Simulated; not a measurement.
# What PBE and CAM-B3LYP cost for AlSiH7O

AlSiH7O has 10 atoms, and is taken here as neutral and with spin multiplicity 1. A geometry optimisation at the CAM-B3LYP-D4/def2-SVP level (85 basis functions) needed 62 s, on 2 threads of an Arm Neoverse V1.

Neighbour distances at the start: Si–O 1.67 Å, Si–H 1.48 to 1.49 Å, Al–H 1.57 to 1.58 Å, O–H 0.99 Å. No bond of normal length joins AlH3 and SiH4O, which come within 1.86 Å. Geometry optimisation, run with an electronic-structure code. Settings: def2-SVP (85 functions). CAM-B3LYP-D4 took 62 s on 2 threads of an Arm Neoverse V1. Result: energy −611.13122 hartree, dipole 4.99 D.

Neighbour distances at the start: Si–O 1.70 Å, Si–H 1.50 to 1.51 Å, Al–H 1.58 to 1.60 Å, O–H 0.99 Å. No bond of normal length joins AlH3 and SiH4O, which come within 1.86 Å. Geometry optimisation, computed with an electronic-structure code. Settings: def2-SVP (85 functions). PBE took 16 s on 2 threads of an Intel Xeon 6975P-C (Granite Rapids). Result: energy −610.74726 hartree, dipole 5.17 D.

The CAM-B3LYP-D4 run was launched with `dft run input.yaml --threads 2 --pin off --max-ram 3072MiB --backend cpu --events-out ev --progress --plain --runs-dir out`.

Each time is the wall time of a single run on a shared host, where other jobs can slow it. The program was a development build of December 2026, and later builds may differ in speed. Unless noted, its times include a search for a lower state from other starts. Results belong to these settings; their convergence is not shown here.
